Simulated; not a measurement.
CF3Si2 at 2 levels of theory: results, times and hardware

CF3Si2 (SMILES F[Si]1=[C][Si]1(F)F) has 6 atoms, and is taken here as neutral and with spin multiplicity 2. A run at the CCSD(T)/def2-SVP level (92 basis functions) finished in 14 s, on 2 threads of an Intel Xeon 6975P-C (Granite Rapids). Every run below took under a minute.

Neighbour distances: Si–Si 2.41 Å, Si–F 1.61 to 1.62 Å, Si–C 1.72 to 1.74 Å. Single points, computed with an electronic-structure code. Settings: unrestricted. Hardware for each run: 2 threads of an Intel Xeon 6975P-C (Granite Rapids).

Method   Basis                       Energy (hartree)  Correlation energy (hartree)  Wall time  Notes
MP2      def2-TZVPP (208 functions)  −915.35952        −1.08839                      15 s       14 frozen orbitals
CCSD(T)  def2-SVP (92 functions)     −914.49466        −0.88267                      14 s       14 frozen orbitals

No cost ratio is given, since the runs differ in settings. ⟨S²⟩ of the unrestricted determinant reaches 0.92, against 0.75 for a pure spin state.

The CCSD(T)/def2-SVP run was launched with:
    dft run input.yaml --threads 2 --pin off --max-ram 4350MiB --events-out events.jsonl --progress --plain --runs-dir runs

Each time is the wall time of a single run on a host shared with other jobs, which makes it rough. The times of the program are those of a development build of December 2026. Unless noted, its times include a search for a lower state from other starts. Results belong to these settings; their convergence is not shown here.
